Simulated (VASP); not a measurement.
# How long does r²SCAN take for AlCl3?

The system is a disordered cell of composition AlCl3. A run at the r²SCAN level (4 atoms, 4×4×4 shifted k mesh) finished in 4.5 min in VASP, with 1 MPI rank on an AMD EPYC 7R43 (Zen 3). Every run below took under five minutes.

Cell: 4 atoms, edges of 4.397, 4.640 and 4.679 Å, angles of 83.7°, 72.8° and 85°, 22.62 Å³ per atom. Single point with forces and stress, computed with VASP 6.6.1. Settings: plane waves to 520 eV with PAW (Al, Cl); a 4×3×3 k mesh; no spin polarisation. PBE took 25 s with 1 MPI rank on an AMD EPYC 9R45 (Zen 5). Result: no gap, pressure 0.7 GPa, largest force 2.005 eV/Å.

The forces show that the atoms are well away from equilibrium.

Another structure of this composition: 4 atoms, edges of 4.394, 4.727 and 4.522 Å, angles of 90.8°, 90.3° and 99°, 23.18 Å³ per atom. Single point with forces and stress, run with VASP 6.6.1. Settings: plane waves to 520 eV with PAW (Al, Cl); a 4×4×4 shifted k mesh; no spin polarisation. r²SCAN took 4.5 min with 1 MPI rank on an AMD EPYC 7R43 (Zen 3). Result: no gap, pressure −2.4 GPa, largest force 1.735 eV/Å.

The forces show that the atoms are well away from equilibrium. The time of r²SCAN includes a first step with PBE, which took 73 s.

Each step of the r²SCAN run was launched with `mpirun -np 1 vasp_std > vasp.out`.

Times are wall-clock times, each measured once on a host shared with other jobs, which makes it rough. The 4×3×3 mesh is coarse, and a denser one would cost more. The results hold for the settings shown, and need not be converged.
